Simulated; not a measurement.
Timings for Li2Al: PBE, CCSD(T) and more

Li2Al has 3 atoms, and is taken here with a charge of +1 and with spin multiplicity 3, which need not be its ground state. A run at the CCSD(T)/def2-TZVPP level (80 basis functions) needed 0.90 s, on 4 threads of an Arm Neoverse V1, building on an earlier run. Every run below took under ten seconds.

Neighbour distances: Li–Al 2.83 Å. Single points, run with an electronic-structure code. Settings: unrestricted; no search from other starts. Each one ran with 4 threads of an Arm Neoverse V1.

Method      Basis                      Energy (hartree)  Correlation energy (hartree)  Wall time  Notes
LDA         def2-TZVP (65 functions)   −255.89563        –                             0.30 s     started from an earlier run
PBE-D4      def2-TZVP (65 functions)   −257.04551        –                             0.55 s     started from an earlier run
r²SCAN-D4   def2-TZVP (65 functions)   −257.19069        –                             1.4 s      started from an earlier run
HF          STO-3G (19 functions)      −253.56807        –                             0.10 s
BHLYP-D4    def2-TZVP (65 functions)   −257.22738        –                             0.55 s     started from an earlier run
r²SCANh-D4  def2-TZVP (65 functions)   −257.18874        –                             1.4 s      started from an earlier run
ωB97M-V     def2-TZVP (65 functions)   −257.18643        –                             2.2 s      started from an earlier run
MP2         def2-TZVP (65 functions)   −256.72803        −0.10661                      0.20 s     5 frozen orbitals; started from an earlier run
RPA@PBE     def2-TZVP (65 functions)   −256.86156        −0.25380                      0.70 s     5 frozen orbitals; started from an earlier run
CCSD(T)     def2-TZVPP (80 functions)  −256.75759        −0.13545                      0.90 s     5 frozen orbitals; started from an earlier run

No ratio to PBE-D4/def2-TZVP is drawn for the higher levels, because of different settings or a start from an earlier run.

The CCSD(T)/def2-TZVPP run was launched with:
    dft run in.yaml --threads 4 --pin off --events-out ev --progress --plain --max-ram 3916MiB

Each time is the wall time of a single run on a shared host, where other jobs can slow it. The times of the program are those of a development build of December 2026. Results belong to these settings; their convergence is not shown here.
